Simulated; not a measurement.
Timings for CH4N2OSi: LDA, CCSD(T) and more

CH4N2OSi has 9 atoms, and is taken here as neutral and with spin multiplicity 1. A run at the CCSD(T)/def2-TZVPP level (222 basis functions) took 2.3 min, on 2 threads of an Arm Neoverse V1.

Neighbour distances include: Si–O 1.69 Å, Si–N 1.72 Å, Si–C 2.20 Å, C–O 1.39 Å. Single points, computed with an electronic-structure code. Each run used 2 threads of an Arm Neoverse V1.

Method     Basis                       Energy (hartree)  Correlation energy (hartree)  HOMO–LUMO gap (eV)  Dipole (D)  Wall time  Notes
LDA        def2-TZVPP (222 functions)  −511.94320        –                             4.46                –           1.7 s
BLYP-D4    def2-TZVPP (222 functions)  −514.83229        –                             4.50                –           3.1 s
B97M-V     def2-TZVPP (222 functions)  −514.76203        –                             5.00                –           12 s
r²SCAN-D4  def2-TZVPP (222 functions)  −514.73447        –                             5.15                3.02        7.0 s      also forces
HSE06-D4   def2-TZVPP (222 functions)  −514.49075        –                             5.88                –           4.3 s
PBE0-D4    def2-TZVPP (222 functions)  −514.50832        –                             6.65                –           4.0 s
ωB97X-V    def2-TZVPP (222 functions)  −514.75800        –                             11.03               –           11 s
B2PLYP     def2-TZVPP (222 functions)  −514.59167        –                             –                   –           7.5 s      9 frozen orbitals
MP2        def2-QZVPP (418 functions)  −514.03079        −0.97067                      –                   –           26 s       9 frozen orbitals
RPA@PBE    def2-TZVPP (222 functions)  −514.40641        −1.43121                      –                   –           8.0 s      9 frozen orbitals
CCSD(T)    def2-TZVPP (222 functions)  −514.00549        −0.96507                      –                   –           2.3 min    9 frozen orbitals

At the same numerical settings on the same kind of machine, B2PLYP/def2-TZVPP took about 4.4 times as long as LDA/def2-TZVPP, RPA@PBE/def2-TZVPP about 4.7 times and CCSD(T)/def2-TZVPP about 81 times. No ratio to LDA/def2-TZVPP is drawn for r²SCAN-D4/def2-TZVPP or MP2/def2-QZVPP, since the runs differ in settings.

The CCSD(T)/def2-TZVPP run was launched with:
    dft run in.yaml --threads 2 --pin off --events-out ev --progress --plain --max-ram 4352MiB

Times are wall-clock times, each measured once on a host shared with other jobs, which makes it rough. The program was a development build of December 2026, and later builds may differ in speed. Unless noted, its times include a search for a lower state from other starts. Results belong to these settings; their convergence is not shown here.
